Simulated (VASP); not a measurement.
Timings for RaTe: PBE, HSE06 and more

The system is a crystal of composition RaTe. A run at the HSE06 level (2 atoms, 4×4×4 k mesh) took 7.4 min in VASP, with 1 MPI rank on an AMD EPYC (Zen 5). Every run below took under ten minutes.

Cell: 2 atoms, space group Fm-3m, edges of 5.138 Å, angles of 60°, 47.95 Å³ per atom. Single points, run with VASP 6.6.1. Settings: no spin polarisation. Each one ran with 1 MPI rank on an AMD EPYC (Zen 5).

Method  Basis                    k mesh  Gap (eV)  Pressure (GPa)  Wall time
PBE     PAW (Ra_sv, Te), 500 eV  6×6×6   1.89      0.0             24 s
r²SCAN  PAW (Ra_sv, Te), 550 eV  8×8×8   2.25      0.0             2.7 min
HSE06   PAW (Ra_sv, Te), 400 eV  4×4×4   2.61      −0.4            7.4 min

No ratio to PBE is drawn for r²SCAN or HSE06, since the runs differ in settings. The times of r²SCAN and HSE06 include a first step with PBE, which took 37 s and 11 s.

Each step of the HSE06 run was launched with:
    mpirun -np 1 vasp_std > vasp.out

Each time is the wall time of a single run on a shared host, where other jobs can slow it. Gaps are read on the k mesh, which can miss the band edges. Results belong to these settings; their convergence is not shown here.
